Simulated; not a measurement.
The cost of calculations on BSiH3OF2

BSiH3OF2 has 8 atoms, and is taken here with a charge of −1 and with spin multiplicity 2. A run at the CCSD(T)/def2-SVP level (89 basis functions) took 23 s, on 1 thread of an Intel Xeon Platinum 8375C (Ice Lake). Every run below took under a minute.

Neighbour distances: Si–O 1.83 Å, B–F 1.36 Å, B–O 1.30 Å, Si–H 1.52 to 1.59 Å. Single points, run with an electronic-structure code. Settings: def2-SVP (89 functions); unrestricted. Each one ran with 1 thread of an Intel Xeon Platinum 8375C (Ice Lake).

Method   Energy (hartree)  Correlation energy (hartree)  Wall time  Notes
PBE      −590.43720        –                             2.8 s
r²SCAN   −590.73983        –                             6.0 s
HF       −588.93316        –                             1.2 s
B3LYP    −590.92731        –                             3.9 s
ωB97M-V  −590.78952        –                             14 s
MP2      −589.66964        −0.73648                      1.5 s      9 frozen orbitals
CCSD(T)  −589.71636        −0.78320                      23 s       9 frozen orbitals

No ratio to PBE is drawn for the higher levels, because of different settings or searches for a lower state. MP2 gives 94 % of the correlation energy of CCSD(T).

The CCSD(T) run was launched with:
    dft run input.yaml --threads 1 --pin off --max-ram 3480MiB --events-out events.jsonl --progress --plain --runs-dir runs

Times are wall-clock times, each measured once on a host shared with other jobs, which makes it rough. The program was a development build of December 2026, and later builds may differ in speed. Unless noted, its times include a search for a lower state from other starts. Results belong to these settings; their convergence is not shown here.
